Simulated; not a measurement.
# C6H6BF: results and run times by method

C6H6BF (SMILES Bc1cccc(F)c1) has 14 atoms, and is taken here as neutral and with spin multiplicity 1. A run at the CCSD(T)/def2-SVP level (142 basis functions) needed 19 s, on 2 threads of an Intel Xeon 6975P-C (Granite Rapids). Every run below took under a minute.

Neighbour distances include: C–F 1.34 Å, C–C 1.39 to 1.42 Å, B–C 1.54 Å, C–H 1.09 Å. Single points, computed with an electronic-structure code. Each run used 2 threads of an Intel Xeon 6975P-C (Granite Rapids).

| Method | Basis | Energy (hartree) | Correlation energy (hartree) | Wall time | Notes |
| --- | --- | --- | --- | --- | --- |
| MP2 | def2-TZVPP (332 functions) | −356.22287 | −1.28043 | 11 s | 8 frozen orbitals |
| CCSD(T) | def2-SVP (142 functions) | −355.66632 | −1.12577 | 19 s | 8 frozen orbitals |

No ratio is drawn from the two times, since the runs differ in settings.

Another geometry was used too. Neighbour distances include: C–F 1.35 Å, C–C 1.38 to 1.40 Å, B–C 1.55 Å, C–H 1.08 Å. Single point, computed with an electronic-structure code. Settings: def2-SVP (142 functions); no search from other starts. r²SCAN-D4 took 1.6 s on 2 threads of an Intel Xeon 6975P-C (Granite Rapids). Result: energy −356.45553 hartree, HOMO–LUMO gap 3.75 eV.

The CCSD(T)/def2-SVP run was launched with `dft run input.yaml --threads 2 --pin off --max-ram 5220MiB --events-out events.jsonl --progress --plain --runs-dir runs`.

Each time is the wall time of a single run on a host shared with other jobs, which makes it rough. The times of the program are those of a development build of December 2026. Unless noted, its times include a search for a lower state from other starts. The results hold for the settings shown, and need not be converged.
